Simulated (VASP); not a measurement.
# CmRe2 at 2 levels of theory: results, times and hardware

The system is a crystal of composition CmRe2. A run at the r²SCAN level (3 atoms, 10×10×8 k mesh) needed 46 min in VASP, with 1 MPI rank on an Intel Xeon.

Cell: 3 atoms, space group P6/mmm, edges of 4.205, 4.205 and 4.454 Å, angles of 90°, 90° and 120°, 22.73 Å³ per atom. Single points with forces and stress, computed with VASP 6.6.1. Settings: a 10×10×8 k mesh.

| Method | Basis | Gap (eV) | Pressure (GPa) | Net moment (μB) | Wall time | Hardware | Notes |
| --- | --- | --- | --- | --- | --- | --- | --- |
| PBE | PAW (Cm, Re), 600 eV | none | −7.5 | – | 5.8 min | 1 MPI rank, AMD EPYC (Zen 5) | no spin polarisation |
| r²SCAN | PAW (Cm, Re), 800 eV | none | −2.9 | 7.09 | 46 min | 1 MPI rank, Intel Xeon | spin-polarised; also populations |

No ratio is drawn from the two times, since the runs differ in hardware and settings. The time of r²SCAN includes a first step with PBE, which took 31 min.

Each step of the r²SCAN run was launched with `mpirun -np 1 vasp_std > vasp.out`.

Each time is the wall time of a single run on a shared host, where other jobs can slow it. Some runs may not have reached the lowest state. The results hold for the settings shown, and need not be converged.
